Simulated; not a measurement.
# How long does CCSD(T) take for C4H10N2?

C4H10N2 (SMILES CNCC(C)=N) has 16 atoms, and is taken here as neutral and with spin multiplicity 1. A run at the CCSD(T)/def2-SVP level (134 basis functions) needed 19 s, on 4 threads of an Arm Neoverse V1. Every run below took under a minute.

Neighbour distances: C–N 1.28 to 1.45 Å, C–C 1.51 to 1.53 Å, N–H 1.03 to 1.04 Å, C–H 1.11 to 1.12 Å. Single points, computed with an electronic-structure code. Each run used 4 threads of an Arm Neoverse V1.

| Method | Basis | Energy (hartree) | Correlation energy (hartree) | Wall time | Notes |
| --- | --- | --- | --- | --- | --- |
| MP2 | def2-TZVPP (326 functions) | −267.36970 | −1.10309 | 6.3 s | 6 frozen orbitals |
| CCSD(T) | def2-SVP (134 functions) | −266.96561 | −0.99683 | 19 s | 6 frozen orbitals |

No ratio is drawn from the two times, since the runs differ in settings.

Another geometry was used too. Neighbour distances: C–N 1.26 to 1.45 Å, C–C 1.50 to 1.51 Å, N–H 1.02 Å, C–H 1.09 to 1.10 Å. Single point, computed with an electronic-structure code. Settings: def2-SVP (134 functions); no search from other starts. r²SCAN-D4 took 1.6 s on 4 threads of an Arm Neoverse V1. Result: energy −267.56283 hartree.

The CCSD(T)/def2-SVP run was launched with `dft run input.yaml --threads 4 --pin off --max-ram 7830MiB --events-out events.jsonl --progress --plain --runs-dir runs`.

Times are wall-clock times, each measured once on a host shared with other jobs, which makes it rough. The program was a development build of December 2026, and later builds may differ in speed. Unless noted, its times include a search for a lower state from other starts. The results hold for the settings shown, and need not be converged.
